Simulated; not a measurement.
# What PBE and PBE0 cost for CH6CuPS

CH6CuPS has 10 atoms, and is taken here with a charge of +1 and with spin multiplicity 2. A run at the PBE0-D4/def2-TZVP level (186 basis functions) needed 5.5 s, on 4 threads of an Arm Neoverse V2, building on an earlier run. Every run below took under ten seconds.

Neighbour distances include: Cu–S 2.15 Å, Cu–P 2.19 Å, C–S 1.83 Å, P–H 1.42 Å. Single points, run with an electronic-structure code. Settings: def2-TZVP (186 functions); unrestricted; no search from other starts; started from an earlier run. Hardware for each run: 4 threads of an Arm Neoverse V2.
- PBE-D4: 3.0 s; energy −2420.97329 hartree
- r²SCAN-D4: 7.5 s; energy −2421.50956 hartree
- PBE0-D4: 5.5 s; energy −2421.03539 hartree

No ratio to PBE-D4 is drawn for r²SCAN-D4 or PBE0-D4, because of a start from an earlier run.

The PBE0-D4 run was launched with `dft run in.yaml --threads 4 --pin off --events-out ev --progress --plain --max-ram 3916MiB`.

Each time is the wall time of a single run on a shared host, where other jobs can slow it. The times of the program are those of a development build of December 2026. Results belong to these settings; their convergence is not shown here.
